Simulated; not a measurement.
What r²SCAN and PBE0 cost for C5H7BrF2

C5H7BrF2 (SMILES FC1(F)CCCC1Br) has 15 atoms, and is taken here as neutral and with spin multiplicity 3, which need not be its ground state. A run at the PBE0/def2-SVPD level (243 basis functions) needed 32 s, on 4 threads of an Arm Neoverse V2. Every run below took under a minute.

Neighbour distances: C–Br 1.95 Å, C–F 1.34 to 1.37 Å, C–C 1.52 to 1.54 Å, C–H 1.10 Å. Single point, computed with an electronic-structure code. Settings: def2-SVPD (243 functions); unrestricted. PBE0 took 32 s on 4 threads of an Arm Neoverse V2. Result: energy −2967.10472 hartree.

Another geometry was used too. Neighbour distances: C–Br 1.95 Å, C–F 1.35 to 1.37 Å, C–C 1.52 to 1.54 Å, C–H 1.09 Å. Single point, computed with an electronic-structure code. Settings: def2-SVP (165 functions); unrestricted; no search from other starts. r²SCAN-D4 took 7.5 s on 4 threads of an Arm Neoverse V2. Result: energy −2967.58237 hartree.

The PBE0/def2-SVPD run was launched with:
    dft run input.yaml --threads 4 --pin off --max-ram 7830MiB --events-out events.jsonl --progress --plain --runs-dir runs

Times are wall-clock times, each measured once on a shared host, where other jobs can slow it. The times of the program are those of a development build of December 2026. Unless noted, its times include a search for a lower state from other starts. Results belong to these settings; their convergence is not shown here.
